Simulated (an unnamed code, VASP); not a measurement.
# How long does r²SCAN take for Cu?

The system is a crystal of composition Cu. A run at the r²SCAN level (6 atoms, 10×10×1 k mesh) took 18 min in VASP, with 1 MPI rank on an AMD EPYC 7R43 (Zen 3).

Cell: 6 atoms, space group P-3m1, edges of 2.504, 2.504 and 24.576 Å, angles of 90°, 90° and 120°, 22.23 Å³ per atom. Single points with forces and stress, run with VASP 6.6.1. Settings: no spin polarisation.
- PBE (plane waves to 520 eV with PAW (Cu); 12×12×2 mesh; also fields on a grid): 8.9 min with 1 MPI rank on an AMD EPYC 7R43 (Zen 3); no gap, largest force 0.218 eV/Å
- PBEsol (plane waves to 520 eV with PAW (Cu); 10×10×1 mesh): 3.9 min with 1 MPI rank on an AMD EPYC 7R43 (Zen 3); no gap, largest force 0.067 eV/Å
- r²SCAN (plane waves to 520 eV with PAW (Cu); 10×10×1 mesh): 18 min with 1 MPI rank on an AMD EPYC 7R43 (Zen 3); no gap, largest force 0.080 eV/Å
- r²SCAN (plane waves to 660 eV with PAW (Cu); 12×12×1 mesh): 12 min with 1 MPI rank on an Intel Xeon; no gap, largest force 0.028 eV/Å

On like hardware and at like settings, r²SCAN (10×10×1 mesh) took about 4.6 times as long as PBEsol. No ratio to PBEsol is drawn for r²SCAN (12×12×1 mesh), since the runs differ in hardware and settings. The times of r²SCAN (10×10×1 mesh) and r²SCAN (12×12×1 mesh) include a first step with PBE, which took 2.7 min and 2.9 min.

The starting cell is the same as above. Relaxations of cell and atoms, run with the unnamed code. Further output: fields on a grid. Settings: an 18×18×2 k mesh; no spin polarisation.
- PBEsol (plane waves to 420 eV with PAW): relaxed volume 22.07 Å³/atom, no gap
- r²SCAN (plane waves to 500 eV with PAW): relaxed volume 22.25 Å³/atom, no gap

Each step of the r²SCAN (VASP, 10×10×1 mesh) run was launched with `mpirun -np 1 vasp_std > vasp.out`.

Times are wall-clock times, each measured once on a host shared with other jobs, which makes it rough. The results hold for the settings shown, and need not be converged.
